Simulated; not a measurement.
# Timings for Zr3TiSi8: PBE, r²SCAN and more

The system is a crystal of composition Zr3TiSi8. A run at the r²SCAN level (12 atoms, 6×6×8 k mesh) finished in 66 s, on 4 threads of an Intel Xeon 6975P-C (Granite Rapids). Every run below took under five minutes.

Cell: 12 atoms, space group C222, edges of 6.186, 6.186 and 5.039 Å, angles of 90°, 90° and 91.9°, 16.06 Å³ per atom. Single points with forces, stress, bands on a path, DOS, populations and fields on a grid, run with an electronic-structure code. Settings: a 6×6×8 k mesh; no spin polarisation. Each run used 4 threads of an Intel Xeon 6975P-C (Granite Rapids).
- PBE (plane waves to 420 eV with PAW): 41 s; no gap, pressure 0.0 GPa, largest force 0.003 eV/Å
- PBEsol (plane waves to 420 eV with PAW): 41 s; no gap, pressure −3.7 GPa, largest force 0.036 eV/Å
- r²SCAN (plane waves to 500 eV with PAW): 66 s; no gap, pressure −1.0 GPa, largest force 0.082 eV/Å

No ratio to PBE is drawn for r²SCAN, since the runs differ in settings.

The r²SCAN run was launched with `dft run input.yaml --threads 4 --pin off --max-ram 8192MiB --backend cpu --events-out ev --progress --plain --runs-dir out`.

Times are wall-clock times, each measured once on a host shared with other jobs, which makes it rough. The program was a development build of December 2026, and later builds may differ in speed. Results belong to these settings; their convergence is not shown here.
